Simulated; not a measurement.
# C2H7BO2: results and run times by method

C2H7BO2 has 12 atoms, and is taken here as neutral and with spin multiplicity 1. A run at the CCSD(T)/def2-TZVPP level (253 basis functions) took 3.1 min, on 4 threads of an Arm Neoverse V1. Every run below took under five minutes.

Neighbour distances include: C–O 1.35 to 1.60 Å, B–O 1.64 Å, C–C 1.50 Å, B–C 1.55 Å. Single points, run with an electronic-structure code. Each run used 4 threads of an Arm Neoverse V1.

| Method | Basis | Energy (hartree) | Correlation energy (hartree) | HOMO–LUMO gap (eV) | Dipole (D) | Wall time | Notes |
| --- | --- | --- | --- | --- | --- | --- | --- |
| PBE-D4 | def2-TZVPP (253 functions) | −255.49858 | – | 6.00 | 4.16 | 2.7 s | also forces |
| r²SCAN-D4 | def2-TZVPP (253 functions) | −255.66443 | – | 6.91 | 4.21 | 5.5 s | also forces |
| PBE0-D4 | def2-TZVPP (253 functions) | −255.51429 | – | 8.28 | – | 2.9 s |  |
| ωB97M-V | def2-TZVPP (253 functions) | −255.69859 | – | 12.08 | 4.24 | 12 s | also forces |
| ωB97X-V | def2-TZVPP (253 functions) | −255.72415 | – | 12.62 | – | 7.5 s |  |
| B2PLYP | def2-TZVPP (253 functions) | −255.60118 | – | – | – | 6.0 s | 5 frozen orbitals |
| MP2 | def2-QZVPP (495 functions) | −255.31055 | −1.00931 | – | – | 27 s | 5 frozen orbitals |
| CCSD(T) | def2-TZVPP (253 functions) | −255.30308 | −1.01366 | – | – | 3.1 min | 5 frozen orbitals |

At the same numerical settings on the same kind of machine, r²SCAN-D4/def2-TZVPP took about 2.0 times as long as PBE-D4/def2-TZVPP, and ωB97M-V/def2-TZVPP about 4.2 times. No ratio to PBE-D4/def2-TZVPP is drawn for the other higher levels, since the runs differ in settings.

The CCSD(T)/def2-TZVPP run was launched with `dft run in.yaml --threads 4 --pin off --events-out ev --progress --plain --max-ram 10444MiB`.

Each time is the wall time of a single run on a host shared with other jobs, which makes it rough. The program was a development build of December 2026, and later builds may differ in speed. Unless noted, its times include a search for a lower state from other starts. Results belong to these settings; their convergence is not shown here.
